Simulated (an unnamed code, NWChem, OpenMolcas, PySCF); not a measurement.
How long does CCSD(T) take for C2H4ClF?

C2H4ClF (SMILES FCCCl) has 8 atoms, and is taken here as neutral and with spin multiplicity 1. A run at the CCSD(T)/def2-TZVPP level (191 basis functions) took 9.5 s in the unnamed code, on 4 threads of an Intel Xeon 6975P-C (Granite Rapids).

Neighbour distances: C–Cl 1.78 Å, C–F 1.38 Å, C–C 1.50 Å, C–H 1.09 to 1.10 Å. Single points, run with the unnamed code. Hardware for each run: 4 threads of an Intel Xeon 6975P-C (Granite Rapids).

Method      Basis                       Energy (hartree)  Correlation energy (hartree)  HOMO–LUMO gap (eV)  Dipole (D)  Wall time  Notes
LDA         def2-TZVPP (191 functions)  −635.88058        –                             6.67                –           0.40 s
BLYP-D4     def2-TZVPP (191 functions)  −638.70203        –                             6.71                –           0.65 s
B97M-V      def2-TZVPP (191 functions)  −638.58969        –                             7.54                –           2.0 s
r²SCAN-D4   def2-TZVPP (191 functions)  −638.62507        –                             7.43                2.67        1.2 s      also forces
HSE06-D4    def2-TZVPP (191 functions)  −638.39032        –                             8.52                –           0.90 s
PBE0-D4     def2-TZVPP (191 functions)  −638.40713        –                             9.32                –           0.80 s
r²SCAN0-D4  def2-TZVPP (191 functions)  −638.60209        –                             9.76                –           1.3 s
PBE-QIDH    def2-TZVPP (191 functions)  −638.29705        –                             –                   –           1.5 s      8 frozen orbitals
MP2         def2-QZVPP (361 functions)  −637.95449        −0.84887                      –                   –           4.9 s      8 frozen orbitals
RPA@PBE     def2-TZVPP (191 functions)  −638.29997        −1.25953                      –                   –           1.3 s      8 frozen orbitals
CCSD(T)     def2-TZVPP (191 functions)  −637.93453        −0.84979                      –                   –           9.5 s      8 frozen orbitals

On like hardware and at like settings, PBE-QIDH/def2-TZVPP took about 0.73 times as long as B97M-V/def2-TZVPP, RPA@PBE/def2-TZVPP about 0.63 times and CCSD(T)/def2-TZVPP about 4.6 times. A ratio under one can come from fewer iterations or a quieter host. No ratio to B97M-V/def2-TZVPP is drawn for HSE06-D4/def2-TZVPP, PBE0-D4/def2-TZVPP or MP2/def2-QZVPP, because of different settings or a very short run.

Neighbour distances: C–Cl 1.78 Å, C–F 1.38 Å, C–C 1.50 Å, C–H 1.09 to 1.10 Å. Single points, run with PySCF 2.14.0. Settings: 6-311+G** (120 functions). Each one ran with 1 thread of an Arm Neoverse V2.

Method   Energy (hartree)  Correlation energy (hartree)  HOMO–LUMO gap (eV)  Dipole (D)  Notes
PBE      −638.33048        –                             6.58                2.78
r²SCAN   −638.59855        –                             7.32                2.89
PBE0     −638.37841        –                             8.79                2.91
B2PLYP   −638.41988        –                             –                   –           8 frozen orbitals
CCSD(T)  −637.75754        −0.70054                      –                   –           8 frozen orbitals

The geometry is the same as just above. Single points, run with OpenMolcas 26.06. Settings: 6-311+G** (120 functions). Hardware for each run: 1 thread of an Arm Neoverse V2.

Method   Energy (hartree)  Correlation energy (hartree)  HOMO–LUMO gap (eV)  Dipole (D)  Notes
PBE      −638.33048        –                             6.58                2.78        also forces
r²SCAN   −638.59853        –                             7.32                2.89        also forces
HF       −637.05700        –                             13.79               3.21        also forces
B3LYP    −638.74137        –                             8.24                2.90        also forces
B2PLYP   −638.41988        –                             –                   –           8 frozen orbitals
MP2      −637.70088        −0.64388                      –                   –           8 frozen orbitals
CCSD(T)  −637.75754        −0.70054                      –                   –           8 frozen orbitals; Cholesky decomposition

The geometry is the same as just above. Single points, run with NWChem 7.3.0. Settings: 6-311+G** (120 functions).

Method   Energy (hartree)  Correlation energy (hartree)  HOMO–LUMO gap (eV)  Dipole (D)  Hardware                                               Notes
PBE      −638.33048        –                             6.58                2.78        1 thread, Intel Xeon 6975P-C (Granite Rapids)          also forces
r²SCAN   −638.59858        –                             7.32                2.89        1 thread, Intel Xeon 6975P-C (Granite Rapids)          also forces
HF       −637.05700        –                             13.79               3.21        1 thread, Intel Xeon Platinum 8559C (Emerald Rapids)   also forces
B3LYP    −638.74137        –                             8.24                2.90        1 thread, Intel Xeon Platinum 8488C (Sapphire Rapids)  also forces
B2PLYP   −638.41988        –                             –                   –           1 thread, AMD EPYC 9R45 (Zen 5)                        8 frozen orbitals
MP2      −637.70088        −0.64388                      –                   –           1 thread, Intel Xeon Platinum 8559C (Emerald Rapids)   8 frozen orbitals; also forces
CCSD(T)  −637.75754        −0.70054                      –                   –           1 thread, Intel Xeon 6975P-C (Granite Rapids)          8 frozen orbitals

MP2 gives 92 % of the correlation energy of CCSD(T).

The CCSD(T)/def2-TZVPP run was launched with:
    dft run in.yaml --threads 4 --pin off --events-out ev --progress --plain --max-ram 10444MiB

Times are wall-clock times, each measured once on a shared host, where other jobs can slow it. The unnamed code was a development build of December 2026, and later builds may differ in speed. Unless noted, its times include a search for a lower state from other starts. Results belong to these settings; their convergence is not shown here.
